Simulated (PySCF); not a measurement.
C5H11NO: results and run times by method

C5H11NO (SMILES COC=CN(C)C) has 18 atoms, and is taken here as neutral and with spin multiplicity 1. A TDDFT calculation at the PBE0/def2-SVPD level (231 basis functions) finished in 33 s in PySCF, on 1 thread of an Arm Neoverse V2. Every run below took under a minute.

Neighbour distances: C–O 1.39 to 1.40 Å, C–N 1.38 to 1.44 Å, C–C 1.33 Å, C–H 1.08 to 1.10 Å. TDDFT calculations with polarisability, run with PySCF 2.14.0 (with in-house routines). Settings: density fitting. Each run used 1 thread of an Arm Neoverse V2.

Method  Basis                      Lowest singlet excitation (eV)  HOMO–LUMO gap (eV)  Wall time  Notes
LDA     pcSseg-0 (85 functions)    4.83                            4.24                6.5 s      3 singlets and 5 triplets
PBE0    def2-SVPD (231 functions)  4.68                            5.77                33 s       6 singlets and 2 triplets; also fields on a grid

No ratio is drawn from the two times, since the runs differ in settings.

Times are wall-clock times, each measured once on a host shared with other jobs, which makes it rough. Results belong to these settings; their convergence is not shown here.
